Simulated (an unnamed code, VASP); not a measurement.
# What PBE and B3LYP cost for B16As15

The system is a supercell of composition B16As15 with a charge of +1 per cell. A run at the B3LYP level (31 atoms, 1×1×1 shifted k mesh) finished in 21 min in VASP, with 1 MPI rank on an Intel Xeon Platinum 8259CL (Cascade Lake).

Cell: 31 atoms, edges of 8.330 Å, angles of 109.5°, 14.35 Å³ per atom. Single points with forces, run with the unnamed code. Settings: a 1×1×1 shifted k mesh; no spin polarisation. Each one ran with 8 threads of an Intel Xeon 6975P-C (Granite Rapids).

| Method | Basis | Gap (eV) | Largest force (eV/Å) |
| --- | --- | --- | --- |
| LDA | PAW (an earlier set), 420 eV | 1.94 | 0.183 |
| PBE | PAW (an earlier set), 550 eV | 1.94 | 0.006 |
| r²SCAN | PAW (an earlier set), 500 eV | 2.11 | 0.070 |

No ratio to PBE is drawn for r²SCAN, since the runs differ in settings.

Cell: 31 atoms, edges of 8.330 Å, angles of 109.5°, 14.35 Å³ per atom. Its atoms' positions may differ from those above. Single points with forces and stress, computed with VASP 6.6.1. Settings: plane waves to 420 eV with PAW (As, B); a 1×1×1 shifted k mesh; no spin polarisation. Each run used 1 MPI rank on an Intel Xeon Platinum 8259CL (Cascade Lake).

| Method | Largest force (eV/Å) | Wall time | Notes |
| --- | --- | --- | --- |
| PBE | 0.918 | 1.8 min |  |
| B3LYP | 1.116 | 21 min | PRECFOCK = Fast |

No cost ratio is given, because of possibly different loads on the hosts. The forces show that the atoms are well away from equilibrium. The time of B3LYP includes a first step with PBE, which took 2.9 min.

Each step of the B3LYP run was launched with `mpirun -np 1 vasp_std > vasp.out`.

Each time is the wall time of a single run on a shared host, where other jobs can slow it. The unnamed code was a development build of December 2026. Gaps lie between the cell's highest filled and lowest empty level on the k mesh. The 1×1×1 mesh is coarse, and a denser one would cost more. The results hold for the settings shown, and need not be converged.
